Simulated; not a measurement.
Al48BN47 at 3 levels of theory: results, times and hardware

The system is a supercell of composition Al48BN47 with a charge of −2 per cell. A run at the HSE06 level (96 atoms, 1×1×1 shifted k mesh) finished in 2.4 min, on 8 threads of an Intel Xeon Platinum 8488C (Sapphire Rapids), building on an earlier run. Every run below took under five minutes.

Cell: 96 atoms, edges of 10.842, 10.842 and 10.035 Å, angles of 90°, 90° and 120°, 10.64 Å³ per atom. Single points with forces, computed with an electronic-structure code. Settings: a 1×1×1 shifted k mesh; no spin polarisation. Each one ran with 8 threads of an Intel Xeon Platinum 8488C (Sapphire Rapids).

Method  Basis                         Gap (eV)  Largest force (eV/Å)  Wall time  Notes
PBE     PAW (an earlier set), 420 eV  3.18      0.024                 12 s       started from an earlier run
r²SCAN  PAW (an earlier set), 500 eV  3.62      0.092                 18 s
HSE06   PAW (an earlier set), 420 eV  4.24      0.094                 2.4 min    started from an earlier run; also populations and analysis of states

No ratio to PBE is drawn for r²SCAN or HSE06, since the runs differ in settings. The gap is 1.06 eV wider with HSE06 than with PBE.

The HSE06 run was launched with:
    dft run input.yaml --threads 8 --pin off --max-ram 19783MiB --backend cpu --events-out ev --progress --plain --runs-dir out

Times are wall-clock times, each measured once on a host shared with other jobs, which makes it rough. The times of the program are those of a development build of December 2026. Gaps lie between the cell's highest filled and lowest empty level on the k mesh. Results belong to these settings; their convergence is not shown here.
